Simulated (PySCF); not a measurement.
# C6H5ClF3NOSi at 2 levels of theory: results, times and hardware

C6H5ClF3NOSi (SMILES [O-][n+]1cc([SiH3])cc(Cl)c1C(F)(F)F) has 18 atoms, and is taken here as neutral and with spin multiplicity 1. An NMR calculation at the PBE0/6-31G* level (200 basis functions) needed 32 s in PySCF, on 1 thread of an AMD EPYC 9R45 (Zen 5). Every run below took under a minute.

Neighbour distances include: C–Cl 1.72 Å, Si–C 1.90 Å, N–O 1.24 Å, C–F 1.34 Å. NMR calculation, run with PySCF 2.14.0 (with in-house routines). Settings: 6-31G* (200 functions); density fitting. PBE0 took 32 s on 1 thread of an AMD EPYC 9R45 (Zen 5). Result: mean C shielding 66.3 ppm, mean H shielding 26.64 ppm, HOMO–LUMO gap 5.01 eV.

Another geometry was used too. Neighbour distances include: C–Cl 1.71 Å, Si–C 1.90 Å, N–O 1.24 Å, C–F 1.33 to 1.34 Å. NMR calculation, run with PySCF 2.14.0 (with in-house routines). Settings: 6-31G* (200 functions); density fitting. BP86 took 44 s on 1 thread of an AMD EPYC 9R45 (Zen 5). Result: mean C shielding 63.9 ppm, mean H shielding 26.80 ppm, HOMO–LUMO gap 3.12 eV.

Times are wall-clock times, each measured once on a host shared with other jobs, which makes it rough. The results hold for the settings shown, and need not be converged.
